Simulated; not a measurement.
# Timings for CuBSiNH2: HF and r²SCAN

CuBSiNH2 (SMILES N[B-]#[Si][Cu]) has 6 atoms, and is taken here with a charge of −1 and with spin multiplicity 1. A run at the r²SCAN-D4/def2-SVPD level (114 basis functions) took 5.1 s, on 2 threads of an Intel Xeon at 2.5 GHz (Skylake/Cascade Lake). Every run below took under ten seconds.

Neighbour distances: Cu–Si 1.75 Å, B–Si 1.54 Å, B–N 1.34 Å, N–H 1.01 Å. Single points, computed with an electronic-structure code. Each one ran with 2 threads of an Intel Xeon at 2.5 GHz (Skylake/Cascade Lake).
- r²SCAN-D4 (def2-SVPD, 114 functions; no search from other starts): 5.1 s; energy −2010.21152 hartree, HOMO–LUMO gap 0.78 eV
- HF (STO-3G, 39 functions): 3.9 s; energy −1984.94630 hartree

No cost ratio is given, since the runs differ in settings. The highest filled level lies above zero in at least one run, where the extra charge is then held only by the finite basis.

The r²SCAN-D4/def2-SVPD run was launched with `dft run input.yaml --threads 2 --pin off --max-ram 4350MiB --events-out events.jsonl --progress --plain --runs-dir runs`.

Times are wall-clock times, each measured once on a shared host, where other jobs can slow it. The times of the program are those of a development build of December 2026. Unless noted, its times include a search for a lower state from other starts. The results hold for the settings shown, and need not be converged.
